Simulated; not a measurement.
# What PBE and CCSD(T) cost for CH3SSi

CH3SSi has 6 atoms, and is taken here with a charge of −1 and with spin multiplicity 1. A run at the CCSD(T)/def2-TZVPPD level (187 basis functions) needed 41 s, on 2 threads of an Intel Xeon Platinum 8259CL (Cascade Lake). Every run below took under a minute.

Neighbour distances: Si–S 2.29 Å, C–S 1.80 Å, C–H 1.09 to 1.13 Å. Single points, run with an electronic-structure code. Settings: def2-TZVPPD (187 functions). Hardware for each run: 2 threads of an Intel Xeon Platinum 8259CL (Cascade Lake).

| Method | Energy (hartree) | Correlation energy (hartree) | HOMO–LUMO gap (eV) | Wall time | Notes |
| --- | --- | --- | --- | --- | --- |
| PBE-D4 | −727.20489 | – | – | 6.5 s |  |
| r²SCAN-D4 | −727.48560 | – | – | 7.0 s |  |
| B3LYP-D4 | −727.61981 | – | – | 5.5 s |  |
| PBE0-D4 | −727.26467 | – | 1.41 | 6.0 s |  |
| ωB97M-V | −727.50669 | – | – | 22 s |  |
| CCSD(T) | −726.56281 | −0.54072 | – | 41 s | 11 frozen orbitals |

At the same numerical settings on the same kind of machine, r²SCAN-D4 took about 1.1 times as long as PBE-D4, ωB97M-V about 3.3 times and CCSD(T) about 6.2 times. The highest filled level lies above zero in at least one run, where the extra charge is then held only by the finite basis.

The CCSD(T) run was launched with `dft run in.yaml --threads 2 --pin off --events-out ev --progress --plain --max-ram 4352MiB`.

Each time is the wall time of a single run on a host shared with other jobs, which makes it rough. The times of the program are those of a development build of December 2026. Unless noted, its times include a search for a lower state from other starts. The results hold for the settings shown, and need not be converged.
